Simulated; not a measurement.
# Timings for In4Sb3As: PBEsol and HSE06

The system is a periodic cell of composition In4Sb3As. A run at the HSE06 level (64 atoms, 1×1×1 shifted k mesh) took 59 s, on one NVIDIA GB200 GPU and 8 threads of an Arm Neoverse V2. Every run below took under five minutes.

Cell: 64 atoms, space group P1, edges of 12.819 Å, angles of 90°, 32.92 Å³ per atom. Single point with forces, populations and analysis of states, run with an electronic-structure code. Settings: plane waves to 420 eV with PAW; a 1×1×1 shifted k mesh; no spin polarisation; symmetry off. HSE06 took 59 s on one NVIDIA GB200 GPU and 8 threads of an Arm Neoverse V2. Result: largest force 0.029 eV/Å.

At one k point in this cell, the results of HSE06 may be off.

Starting cell: 64 atoms, space group P1, edges of 12.824 Å, angles of 90°, 32.95 Å³ per atom. Relaxation of the atoms and part of the cell, computed with an electronic-structure code. Further output: populations. Settings: plane waves to 420 eV with PAW; a 1×1×1 shifted k mesh; no spin polarisation; symmetry off. PBEsol took 6.5 s on one NVIDIA GB200 GPU and 8 threads of an Arm Neoverse V2. Result: relaxed volume 32.92 Å³/atom, gap 0.67 eV.

The HSE06 run was launched with `dft run in.yaml --threads 8 --pin off --max-ram 118750MiB --runs-dir r --events-out ev --progress --plain --backend cuda --devices 0, --max-vram 170GiB`.

Each time is the wall time of a single run on a host shared with other jobs, which makes it rough. Other jobs may have used the GPU too. The program was a development build of December 2026, and later builds may differ in speed. Gaps are read on the k mesh, which can miss the band edges. Results belong to these settings; their convergence is not shown here.
